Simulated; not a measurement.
# Timings for CH2FSiZn: HF and r²SCAN

CH2FSiZn has 6 atoms, and is taken here with a charge of +1 and with spin multiplicity 1. A run at the r²SCAN-D4/def2-SVP level (87 basis functions) finished in 1.2 s, on 2 threads of an Arm Neoverse V2. Every run below took under ten seconds.

Neighbour distances: Zn–C 1.95 Å, Si–F 1.57 Å, Si–C 1.74 Å. No bond of normal length joins CFSiZn, H and H, which come within 0.86 Å. Single points, run with an electronic-structure code. Each one ran with 2 threads of an Arm Neoverse V2.
- r²SCAN-D4 (def2-SVP, 87 functions; no search from other starts): 1.2 s; energy −2207.02759 hartree
- HF (STO-3G, 39 functions): 0.78 s; energy −2179.10956 hartree

No cost ratio is given, since the runs differ in settings.

The r²SCAN-D4/def2-SVP run was launched with `dft run input.yaml --threads 2 --pin off --max-ram 4350MiB --events-out events.jsonl --progress --plain --runs-dir runs`.

Times are wall-clock times, each measured once on a host shared with other jobs, which makes it rough. The program was a development build of December 2026, and later builds may differ in speed. Unless noted, its times include a search for a lower state from other starts. Results belong to these settings; their convergence is not shown here.
